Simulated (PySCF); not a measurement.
# How long does PBE0 take for C5H7FSe?

C5H7FSe (SMILES CC1C=CC(F)[Se]1) has 14 atoms, and is taken here as neutral and with spin multiplicity 1. An NMR calculation at the PBE0/pcSseg-1 level (178 basis functions) needed 31 s in PySCF, on 1 thread of an Arm Neoverse V1. Every run below took under a minute.

Neighbour distances: C–Se 1.98 to 2.00 Å, C–F 1.37 Å, C–C 1.32 to 1.52 Å, C–H 1.08 to 1.10 Å. NMR calculations with field gradients, computed with PySCF 2.14.0 (with in-house routines). Settings: pcSseg-1 (178 functions); density fitting. Hardware for each run: 1 thread of an Arm Neoverse V1.
- KT2 (continuum solvent, chloroform; also a triplet excitation): 22 s; mean C shielding 90.5 ppm, mean H shielding 27.20 ppm, HOMO–LUMO gap 4.15 eV
- PBE0 (also fields on a grid): 31 s; mean C shielding 89.5 ppm, mean H shielding 27.52 ppm, HOMO–LUMO gap 6.11 eV

No ratio is drawn from the two times, since the runs differ in settings.

Each time is the wall time of a single run on a host shared with other jobs, which makes it rough. Results belong to these settings; their convergence is not shown here.
